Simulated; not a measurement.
What r²SCAN and CCSD(T) cost for CHCl2FSi

CHCl2FSi (SMILES FC=[Si](Cl)Cl) has 6 atoms, and is taken here as neutral and with spin multiplicity 1. A run at the CCSD(T)/def2-SVP level (87 basis functions) needed 4.2 s, on 1 thread of an Intel Xeon 6975P-C (Granite Rapids). Every run below took under ten seconds.

Neighbour distances: Si–Cl 2.04 Å, Si–C 1.74 Å, C–F 1.34 Å, C–H 1.10 Å. Single points, computed with an electronic-structure code. Hardware for each run: 1 thread of an Intel Xeon 6975P-C (Granite Rapids).

Method   Basis                       Energy (hartree)  Correlation energy (hartree)  Wall time  Notes
MP2      def2-TZVPP (202 functions)  −1346.81835       −0.89547                      5.7 s      17 frozen orbitals
CCSD(T)  def2-SVP (87 functions)     −1346.05786       −0.73064                      4.2 s      17 frozen orbitals

No ratio is drawn from the two times, since the runs differ in settings.

Another geometry was used too. Neighbour distances: Si–Cl 1.98 to 2.00 Å, Si–C 1.77 Å, C–F 1.37 Å, C–H 1.08 Å. Single point, run with an electronic-structure code. Settings: def2-SVP (87 functions); no search from other starts. r²SCAN-D4 took 1.4 s on 1 thread of an Intel Xeon 6975P-C (Granite Rapids). Result: energy −1347.81999 hartree, HOMO–LUMO gap 3.31 eV.

The CCSD(T)/def2-SVP run was launched with:
    dft run input.yaml --threads 1 --pin off --max-ram 2610MiB --events-out events.jsonl --progress --plain --runs-dir runs

Each time is the wall time of a single run on a host shared with other jobs, which makes it rough. The times of the program are those of a development build of December 2026. Unless noted, its times include a search for a lower state from other starts. Results belong to these settings; their convergence is not shown here.
